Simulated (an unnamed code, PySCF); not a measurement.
# Timings for SiClF2: PBE, CCSD(T) and more

SiClF2 has 4 atoms, and is taken here with a charge of +1 and with spin multiplicity 1.

Neighbour distances: Si–Cl 2.04 Å, Si–F 1.58 Å. Single points, computed with PySCF 2.14.0. Settings: STO-6G (28 functions). Hardware for each run: 1 thread of an Arm Neoverse V1.

| Method | Energy (hartree) | Correlation energy (hartree) | HOMO–LUMO gap (eV) | Wall time | Notes |
| --- | --- | --- | --- | --- | --- |
| PBE | −944.94981 | – | 2.30 | 6.0 s |  |
| SVWN5 | −941.45608 | – | 2.26 | 4.2 s |  |
| r²SCAN | −945.43104 | – | 2.64 | 7.8 s |  |
| B3LYP | −945.46522 | – | 4.12 | 6.0 s |  |
| M06-2X | −945.35869 | – | 6.82 | 7.8 s |  |
| PBE0 | −945.06043 | – | 4.61 | 5.7 s |  |
| B2PLYP | −944.96188 | – | – | 6.0 s | 12 frozen orbitals |
| MP2 | −943.68511 | −0.10278 | – | 1.4 s | 12 frozen orbitals |
| CISD | −943.69944 | −0.11710 | – | 1.4 s | 12 frozen orbitals |
| CCSD(T) | −943.71519 | −0.13285 | – | 1.4 s | 12 frozen orbitals |
| CCSDT | −943.71670 | −0.13437 | – | 3.6 s | 12 frozen orbitals |
| CCSDT(Q) | −943.71773 | −0.13539 | – | 7.8 s | 12 frozen orbitals |
| CCSDTQ | −943.71726 | −0.13493 | – | 72 s | 12 frozen orbitals |

On like hardware and at like settings, PBE0 took about as long as PBE, B2PLYP about as long and CCSDTQ about 12 times as long. No ratio to PBE is drawn for MP2, CISD or CCSD(T), because of a very short run. CCSDTQ lies 2.07 millihartree below CCSD(T).

The geometry is the same as above. Single points, computed with the unnamed code. Settings: aug-cc-pVDZ (100 functions). Hardware for each run: 1 thread of an Arm Neoverse V1.

| Method | Energy (hartree) | Correlation energy (hartree) | HOMO–LUMO gap (eV) | Notes |
| --- | --- | --- | --- | --- |
| PBE | −948.63650 | – | 2.08 |  |
| r²SCAN | −949.01859 | – | 2.53 |  |
| HF | −947.10109 | – | 10.98 |  |
| PBE0 | −948.68987 | – | 4.31 |  |
| MP2 | −947.73868 | −0.63758 | – | 12 frozen orbitals |
| CCSD(T) | −947.77181 | −0.67071 | – | 12 frozen orbitals |

MP2 gives 95 % of the correlation energy of CCSD(T).

The CCSD(T)/aug-cc-pVDZ run was launched with `dft run molecule.yaml --threads 1 --pin off --max-ram 2610MiB --events-out events.jsonl --progress --plain --runs-dir runs`.

Each time is the wall time of a single run on a shared host, where other jobs can slow it. The unnamed code was a development build of December 2026. The results hold for the settings shown, and need not be converged.
